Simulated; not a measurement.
# In16Sb15N: results and run times by method

The system is a periodic cell of composition In16Sb15N. A run at the r²SCAN level (32 atoms, 4×4×4 k mesh) needed 2.1 min, on 8 threads of an Arm Neoverse V1.

Cell: 32 atoms, space group I-43m, edges of 11.107 Å, angles of 109.5°, 32.97 Å³ per atom. Single points with forces, stress and bands on a path, computed with an electronic-structure code. Settings: a 4×4×4 k mesh; no spin polarisation. Each run used 8 threads of an Arm Neoverse V1.

| Method | Basis | Gap (eV) | Pressure (GPa) | Largest force (eV/Å) | Wall time | Notes |
| --- | --- | --- | --- | --- | --- | --- |
| PBEsol | PAW, 420 eV | none | 0.0 | 0.002 | 78 s | also fields on a grid |
| r²SCAN | PAW, 500 eV | none | 0.8 | 0.036 | 2.1 min |  |

No ratio is drawn from the two times, since the runs differ in settings.

The r²SCAN run was launched with `dft run input.yaml --threads 8 --pin off --max-ram 22528MiB --backend cpu --events-out ev --progress --plain --runs-dir out`.

Each time is the wall time of a single run on a shared host, where other jobs can slow it. The times of the program are those of a development build of December 2026. The results hold for the settings shown, and need not be converged.
